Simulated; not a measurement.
# C4H12AgOP at 11 levels of theory: results, times and hardware

C4H12AgOP (SMILES C[O][Ag-][P+](C)(C)C) has 19 atoms, and is taken here as neutral and with spin multiplicity 1. A run at the CCSD(T)/def2-TZVPP level (421 basis functions) finished in 41 s, on one NVIDIA H100 GPU and 4 threads of an AMD EPYC 7R13 (Zen 3).

Neighbour distances include: Ag–P 2.29 Å, Ag–O 1.99 Å, C–P 1.82 Å, C–O 1.38 Å. Single points, run with an electronic-structure code. Settings: core potential. Each run used one NVIDIA H100 GPU and 4 threads of an AMD EPYC 7R13 (Zen 3).

| Method | Basis | Energy (hartree) | Correlation energy (hartree) | HOMO–LUMO gap (eV) | Dipole (D) | Wall time | Notes |
| --- | --- | --- | --- | --- | --- | --- | --- |
| LDA | def2-TZVPP (421 functions) | −719.78005 | – | 3.08 | – | 7.0 s |  |
| BLYP-D4 | def2-TZVPP (421 functions) | −723.24095 | – | 3.11 | – | 8.0 s |  |
| B97M-V | def2-TZVPP (421 functions) | −723.23951 | – | 3.42 | – | 12 s |  |
| r²SCAN-D4 | def2-TZVPP (421 functions) | −723.24938 | – | 3.57 | 8.27 | 9.0 s | also forces |
| HSE06-D4 | def2-TZVPP (421 functions) | −722.92817 | – | 4.36 | – | 8.5 s |  |
| PBE0-D4 | def2-TZVPP (421 functions) | −722.95093 | – | 5.12 | – | 9.5 s |  |
| ωB97X-V | def2-TZVPP (421 functions) | −723.20041 | – | 9.20 | – | 9.0 s |  |
| B2PLYP | def2-TZVPP (421 functions) | −722.93588 | – | – | – | 6.0 s | 10 frozen orbitals |
| MP2 | def2-QZVPP (803 functions) | −722.29474 | −1.99014 | – | – | 6.0 s | 10 frozen orbitals |
| RPA@PBE | def2-TZVPP (421 functions) | −722.97902 | −2.79592 | – | – | 10 s | 10 frozen orbitals |
| CCSD(T) | def2-TZVPP (421 functions) | −722.19800 | −1.91761 | – | – | 41 s | 10 frozen orbitals |

No ratio to LDA/def2-TZVPP is drawn for the higher levels, because of different settings or a GPU on a shared host.

The CCSD(T)/def2-TZVPP run was launched with `dft run in.yaml --threads 4 --pin off --events-out ev --progress --plain --max-ram 66560MiB --backend cuda --devices 0, --max-vram 37GiB`.

Times are wall-clock times, each measured once on a host shared with other jobs, which makes it rough. Other jobs may have used the GPU too. The program was a development build of December 2026, and later builds may differ in speed. Unless noted, its times include a search for a lower state from other starts. The results hold for the settings shown, and need not be converged.
